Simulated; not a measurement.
# The cost of calculations on C7H7FO

C7H7FO (SMILES O=CC1=CC=CC(F)C1) has 16 atoms, and is taken here as neutral and with spin multiplicity 1. A run at the r²SCAN-D4/def2-SVP level (161 basis functions) took 5.1 s, on 2 threads of an Arm Neoverse V2. Every run below took under ten seconds.

Neighbour distances: C–F 1.40 Å, C–O 1.21 Å, C–C 1.34 to 1.52 Å, C–H 1.08 to 1.11 Å. Single points, computed with an electronic-structure code. Hardware for each run: 2 threads of an Arm Neoverse V2.

| Method | Basis | Energy (hartree) | HOMO–LUMO gap (eV) | Wall time | Notes |
| --- | --- | --- | --- | --- | --- |
| r²SCAN-D4 | def2-SVP (161 functions) | −445.41527 | 2.95 | 5.1 s | no search from other starts |
| HF | STO-3G (52 functions) | −437.71740 | – | 0.43 s |  |

No ratio is drawn from the two times, since the runs differ in settings.

The r²SCAN-D4/def2-SVP run was launched with `dft run input.yaml --threads 2 --pin off --max-ram 5220MiB --events-out events.jsonl --progress --plain --runs-dir runs`.

Each time is the wall time of a single run on a shared host, where other jobs can slow it. The program was a development build of December 2026, and later builds may differ in speed. Unless noted, its times include a search for a lower state from other starts. The results hold for the settings shown, and need not be converged.
